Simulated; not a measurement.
# CH5F2N2O at 2 levels of theory: results, times and hardware

CH5F2N2O (SMILES NC(F)(F)O[NH3+]) has 11 atoms, and is taken here with a charge of +1 and with spin multiplicity 1. A run at the r²SCAN-D4/def2-SVP level (109 basis functions) finished in 2.4 s, on 2 threads of an Arm Neoverse V1. Every run below took under ten seconds.

Neighbour distances include: C–F 1.34 to 1.40 Å, N–O 1.41 Å, C–O 1.42 Å, C–N 1.35 Å. Single points, run with an electronic-structure code. Each one ran with 2 threads of an Arm Neoverse V1.

| Method | Basis | Energy (hartree) | Wall time | Notes |
| --- | --- | --- | --- | --- |
| r²SCAN-D4 | def2-SVP (109 functions) | −424.69059 | 2.4 s | no search from other starts |
| HF | STO-3G (35 functions) | −417.47805 | 0.18 s |  |

No ratio is drawn from the two times, since the runs differ in settings.

The r²SCAN-D4/def2-SVP run was launched with `dft run input.yaml --threads 2 --pin off --max-ram 4350MiB --events-out events.jsonl --progress --plain --runs-dir runs`.

Each time is the wall time of a single run on a shared host, where other jobs can slow it. The times of the program are those of a development build of December 2026. Unless noted, its times include a search for a lower state from other starts. Results belong to these settings; their convergence is not shown here.
